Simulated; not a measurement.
# How long does HSE06 take for Si54H?

The system is a supercell of composition Si54H with a charge of +1 per cell. A run at the HSE06 level (55 atoms, 1×1×1 shifted k mesh) needed 6.0 s, on one NVIDIA H100 GPU and 4 threads of an AMD EPYC 7R13 (Zen 3). Every run below took under ten seconds.

Cell: 55 atoms, edges of 11.603 Å, angles of 60°, 20.08 Å³ per atom. Single points with forces, run with an electronic-structure code. Settings: no spin polarisation. Hardware for each run: one NVIDIA H100 GPU and 4 threads of an AMD EPYC 7R13 (Zen 3).
- PBE (plane waves to 420 eV with PAW (an earlier set); 2×2×2 shifted mesh): 1.8 s; gap 0.66 eV, largest force 0.117 eV/Å
- r²SCAN (plane waves to 500 eV with PAW (an earlier set); 1×1×1 shifted mesh): 1.8 s; gap 0.81 eV, largest force 0.190 eV/Å
- HSE06 (plane waves to 420 eV with PAW (an earlier set); 1×1×1 shifted mesh): 6.0 s; largest force 0.200 eV/Å

No ratio to PBE is drawn for r²SCAN or HSE06, since the runs differ in settings. At one k point in this cell, the results of HSE06 may be off.

Each time is the wall time of a single run on a host shared with other jobs, which makes it rough. Other jobs may have used the GPU too. The times of the program are those of a development build of December 2026. Gaps lie between the cell's highest filled and lowest empty level on the k mesh. The results hold for the settings shown, and need not be converged.
